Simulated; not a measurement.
# K2Na: results and run times by method

K2Na has 3 atoms, and is taken here with a charge of −1 and with spin multiplicity 1. A run at the CCSD(T)/def2-TZVPD level (107 basis functions) finished in 16 s, on 4 threads of an Arm Neoverse V1, building on an earlier run.

Neighbour distances: K–K 4.08 Å, K–Na 3.87 to 4.36 Å. Single points, computed with an electronic-structure code. Settings: def2-TZVPD (107 functions). Each one ran with 4 threads of an Arm Neoverse V1.
- PBE (no search from other starts; started from an earlier run): 1.4 s; energy −1361.59893 hartree, HOMO–LUMO gap 0.01 eV
- r²SCAN (no search from other starts; started from an earlier run): 3.6 s; energy −1362.03181 hartree, HOMO–LUMO gap 0.10 eV
- PBE0: 3.5 s; energy −1361.70448 hartree, HOMO–LUMO gap 0.64 eV
- CCSD(T) (11 frozen orbitals; no search from other starts; started from an earlier run): 16 s; energy −1360.72791 hartree, correlation energy −0.57601 hartree

No ratio to PBE is drawn for r²SCAN, PBE0 or CCSD(T), because of different settings or a start from an earlier run. The highest filled level lies above zero in at least one run, where the extra charge is then held only by the finite basis.

The CCSD(T) run was launched with `dft run in.yaml --threads 4 --pin off --events-out ev --progress --plain --max-ram 3916MiB`.

Times are wall-clock times, each measured once on a host shared with other jobs, which makes it rough. The program was a development build of December 2026, and later builds may differ in speed. Unless noted, its times include a search for a lower state from other starts. Results belong to these settings; their convergence is not shown here.
